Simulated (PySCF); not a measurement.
# Timings for C5H2F4O2: mPW1PW91 and PBE0

C5H2F4O2 (SMILES FC1=C(C(F)(F)F)OC=CO1) has 13 atoms, and is taken here as neutral and with spin multiplicity 1. An NMR calculation at the PBE0/pcSseg-1 level (197 basis functions) took 50 s in PySCF, on 1 thread of an Arm Neoverse N1. Every run below took under a minute.

Neighbour distances: C–F 1.32 to 1.34 Å, C–O 1.35 to 1.40 Å, C–C 1.32 to 1.50 Å, C–H 1.07 to 1.08 Å. NMR calculations, computed with PySCF 2.14.0 (with in-house routines). Settings: pcSseg-1 (197 functions); density fitting. Each run used 1 thread of an Arm Neoverse N1.
- PBE0 (also field gradients): 50 s; mean C shielding 51.0 ppm, mean H shielding 25.98 ppm, HOMO–LUMO gap 5.52 eV
- mPW1PW91: 49 s; mean C shielding 50.0 ppm, mean H shielding 26.02 ppm, HOMO–LUMO gap 5.53 eV

No ratio is drawn from the two times, since the runs differ in settings.

Times are wall-clock times, each measured once on a shared host, where other jobs can slow it. Results belong to these settings; their convergence is not shown here.
